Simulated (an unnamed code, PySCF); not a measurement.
# C3H5F3O2S at 4 levels of theory: results, times and hardware

C3H5F3O2S (SMILES CS(=O)(=O)CC(F)(F)F) has 14 atoms, and is taken here as neutral and with spin multiplicity 1. A run at the CCSD(T)/def2-SVP level (155 basis functions) finished in 77 s in the unnamed code, on 4 threads of an Arm Neoverse V1.

Neighbour distances include: S–O 1.46 to 1.47 Å, C–S 1.80 to 1.83 Å, C–F 1.33 to 1.35 Å, C–C 1.51 Å. Single points, computed with the unnamed code. Each one ran with 4 threads of an Arm Neoverse V1.
- MP2 (def2-TZVPP, 360 functions; 13 frozen orbitals): 13 s; energy −964.22767 hartree, correlation energy −1.91064 hartree
- CCSD(T) (def2-SVP, 155 functions; 13 frozen orbitals): 77 s; energy −962.98666 hartree, correlation energy −1.55931 hartree

No cost ratio is given, since the runs differ in settings.

Another geometry was used too. Neighbour distances include: S–O 1.43 Å, C–S 1.81 to 1.85 Å, C–F 1.33 to 1.35 Å, C–C 1.51 Å. NMR calculation, computed with PySCF 2.14.0 (with in-house routines). Settings: pcSseg-1 (185 functions); density fitting; PBE0. Result: mean C shielding 105.4 ppm, mean H shielding 28.75 ppm, HOMO–LUMO gap 9.29 eV.

Another geometry was used too. Neighbour distances include: S–O 1.43 Å, C–S 1.80 to 1.86 Å, C–F 1.34 to 1.35 Å, C–C 1.50 Å. Single point, run with the unnamed code. Settings: def2-SVP (155 functions); no search from other starts. r²SCAN-D4 took 2.7 s on 4 threads of an Arm Neoverse V1. Result: energy −964.59559 hartree.

The CCSD(T)/def2-SVP run was launched with `dft run input.yaml --threads 4 --pin off --max-ram 7830MiB --events-out events.jsonl --progress --plain --runs-dir runs`.

Times are wall-clock times, each measured once on a shared host, where other jobs can slow it. The unnamed code was a development build of December 2026, and later builds may differ in speed. Unless noted, its times include a search for a lower state from other starts. The results hold for the settings shown, and need not be converged.
